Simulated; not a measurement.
ScTa23O60 at 2 levels of theory: results, times and hardware

The system is a supercell of composition ScTa23O60. A run at the r²SCAN level (84 atoms, 1×1×1 k mesh) took 3.0 s, on one NVIDIA H100 GPU and 4 threads of an AMD EPYC 7R13 (Zen 3). Every run below took under ten seconds.

Cell: 84 atoms, edges of 13.272, 13.272 and 10.709 Å, angles of 90°, 90° and 50.9°, 17.42 Å³ per atom. Single points with forces, computed with an electronic-structure code. Settings: a 1×1×1 k mesh; no spin polarisation. Hardware for each run: one NVIDIA H100 GPU and 4 threads of an AMD EPYC 7R13 (Zen 3).

Method  Basis                         Gap (eV)  Largest force (eV/Å)  Wall time  Notes
PBEsol  PAW (an earlier set), 420 eV  0.02      0.011                 2.6 s      started from an earlier run
r²SCAN  PAW (an earlier set), 500 eV  0.02      0.191                 3.0 s

No ratio is drawn from the two times, since the runs differ in settings.

Each time is the wall time of a single run on a host shared with other jobs, which makes it rough. Other jobs may have used the GPU too. The program was a development build of December 2026, and later builds may differ in speed. Gaps lie between the cell's highest filled and lowest empty level on the k mesh. The results hold for the settings shown, and need not be converged.
